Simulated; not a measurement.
# Timings for CH5AlGaN: HF and r²SCAN

CH5AlGaN has 9 atoms, and is taken here as neutral and with spin multiplicity 1. A run at the r²SCAN-D4/def2-SVP level (103 basis functions) took 3.3 s, on 2 threads of an Intel Xeon at 2.5 GHz (Skylake/Cascade Lake). Every run below took under ten seconds.

Neighbour distances include: Ga–N 2.21 Å, Ga–C 2.17 Å, Al–N 1.83 Å, Al–C 2.30 Å. Single points, computed with an electronic-structure code. Each run used 2 threads of an Intel Xeon at 2.5 GHz (Skylake/Cascade Lake).
- r²SCAN-D4 (def2-SVP, 103 functions; no search from other starts): 3.3 s; energy −2262.63575 hartree, HOMO–LUMO gap 3.54 eV
- HF (STO-3G, 42 functions): 2.8 s; energy −2233.87780 hartree

No ratio is drawn from the two times, since the runs differ in settings.

The r²SCAN-D4/def2-SVP run was launched with `dft run input.yaml --threads 2 --pin off --max-ram 4350MiB --events-out events.jsonl --progress --plain --runs-dir runs`.

Times are wall-clock times, each measured once on a shared host, where other jobs can slow it. The times of the program are those of a development build of December 2026. Unless noted, its times include a search for a lower state from other starts. The results hold for the settings shown, and need not be converged.
